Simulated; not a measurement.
# C3H15Al3O3 at 3 levels of theory: results, times and hardware

C3H15Al3O3 has 24 atoms, and is taken here with a charge of +1 and with spin multiplicity 2. A run at the B3LYP-D4/def2-TZVP level (387 basis functions) needed 39 s, on 4 threads of an Arm Neoverse V2, building on an earlier run. Every run below took under a minute.

Neighbour distances: Al–O 1.87 to 1.89 Å, C–O 1.44 to 1.45 Å, Al–H 1.60 Å, C–H 1.11 Å. Single points, run with an electronic-structure code. Settings: def2-TZVP (387 functions); unrestricted; no search from other starts. Each one ran with 4 threads of an Arm Neoverse V2.

| Method | Energy (hartree) | Wall time | Notes |
| --- | --- | --- | --- |
| PBE-D4 | −1075.52893 | 14 s | started from an earlier run |
| B3LYP-D4 | −1076.46149 | 39 s | started from an earlier run |
| PBE0-D4 | −1075.60489 | 41 s |  |

No ratio to PBE-D4 is drawn for B3LYP-D4 or PBE0-D4, because of different settings or a start from an earlier run.

The B3LYP-D4 run was launched with `dft run in.yaml --threads 4 --pin off --events-out ev --progress --plain --max-ram 6963MiB`.

Each time is the wall time of a single run on a shared host, where other jobs can slow it. The program was a development build of December 2026, and later builds may differ in speed. Results belong to these settings; their convergence is not shown here.
